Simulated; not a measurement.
# Timings for AlH3SeO: PBE, CCSD(T) and more

AlH3SeO has 6 atoms, and is taken here as neutral and with spin multiplicity 1. A run at the CCSD(T)/def2-TZVPP level (163 basis functions) needed 51 s, on 2 threads of an Arm Neoverse V1.

Neighbour distances: Al–Se 2.62 Å, Al–O 1.61 Å, Se–H 1.46 to 1.48 Å, Al–H 1.58 Å. Single points, computed with an electronic-structure code. Settings: def2-TZVPP (163 functions). Each run used 2 threads of an Arm Neoverse V1.
- PBE-D4: 1.9 s; energy −2720.46823 hartree
- r²SCAN-D4: 4.8 s; energy −2720.96543 hartree
- B3LYP-D4: 3.1 s; energy −2721.10866 hartree
- PBE0-D4: 3.1 s; energy −2720.55722 hartree, HOMO–LUMO gap 5.62 eV
- ωB97M-V: 11 s; energy −2720.85716 hartree
- CCSD(T) (15 frozen orbitals): 51 s; energy −2719.03993 hartree, correlation energy −0.65761 hartree

With matching settings and hardware, r²SCAN-D4 took about 2.5 times as long as PBE-D4, ωB97M-V about 5.8 times and CCSD(T) about 26 times.

The CCSD(T) run was launched with `dft run in.yaml --threads 2 --pin off --events-out ev --progress --plain --max-ram 4352MiB`.

Each time is the wall time of a single run on a host shared with other jobs, which makes it rough. The times of the program are those of a development build of December 2026. Unless noted, its times include a search for a lower state from other starts. Results belong to these settings; their convergence is not shown here.
